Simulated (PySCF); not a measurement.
The cost of calculations on C2H9FGeSi

C2H9FGeSi (SMILES C[SiH2][GeH2][CH2]F) has 14 atoms, and is taken here as neutral and with spin multiplicity 1. An NMR calculation at the B3LYP/pcSseg-1 level (161 basis functions) needed 17 s in PySCF, on 1 thread of an Arm Neoverse V2.

Neighbour distances include: Ge–Si 2.38 Å, Ge–C 1.98 Å, Si–C 1.88 Å, C–F 1.38 Å. NMR calculations, computed with PySCF 2.14.0 (with in-house routines). Settings: pcSseg-1 (161 functions); density fitting. Hardware for each run: 1 thread of an Arm Neoverse V2.

Method     Mean C shielding (ppm)  Mean H shielding (ppm)  HOMO–LUMO gap (eV)  Wall time
KT2        148.6                   28.06                   6.09                21 s
PBE        144.2                   28.07                   6.15                22 s
B3LYP      144.1                   28.37                   7.73                17 s
CAM-B3LYP  148.3                   28.34                   10.42               24 s
PBE0       150.8                   28.24                   8.15                17 s

On like hardware and at like settings, PBE0 took about 0.75 times as long as PBE. A ratio under one can come from fewer iterations or a quieter host.

Times are wall-clock times, each measured once on a shared host, where other jobs can slow it. The results hold for the settings shown, and need not be converged.
